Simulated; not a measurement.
# LiThS2 at 3 levels of theory: results, times and hardware

The system is a crystal of composition LiThS2. A run at the r²SCAN level (4 atoms, 10×10×10 k mesh) took 15 s, on 2 threads of an Arm Neoverse V2. Every run below took under a minute.

Cell: 4 atoms, space group R-3m, edges of 6.795 Å, angles of 33.7°, 21.50 Å³ per atom. Single points with forces, stress and populations, run with an electronic-structure code. Settings: a 10×10×10 k mesh; no spin polarisation. Hardware for each run: 2 threads of an Arm Neoverse V2.

| Method | Basis | Gap (eV) | Pressure (GPa) | Largest force (eV/Å) | Wall time | Notes |
| --- | --- | --- | --- | --- | --- | --- |
| LDA | PAW, 420 eV | none | −4.3 | 0.249 | 5.3 s |  |
| PBEsol | PAW, 420 eV | none | −2.7 | 0.179 | 5.4 s |  |
| r²SCAN | PAW, 500 eV | none | 0.1 | 0.024 | 15 s | also fields on a grid |

No ratio to LDA is drawn for r²SCAN, since the runs differ in settings.

The r²SCAN run was launched with `dft run input.yaml --threads 2 --pin off --max-ram 3072MiB --backend cpu --events-out ev --progress --plain --runs-dir out`.

Each time is the wall time of a single run on a shared host, where other jobs can slow it. The times of the program are those of a development build of December 2026. The results hold for the settings shown, and need not be converged.
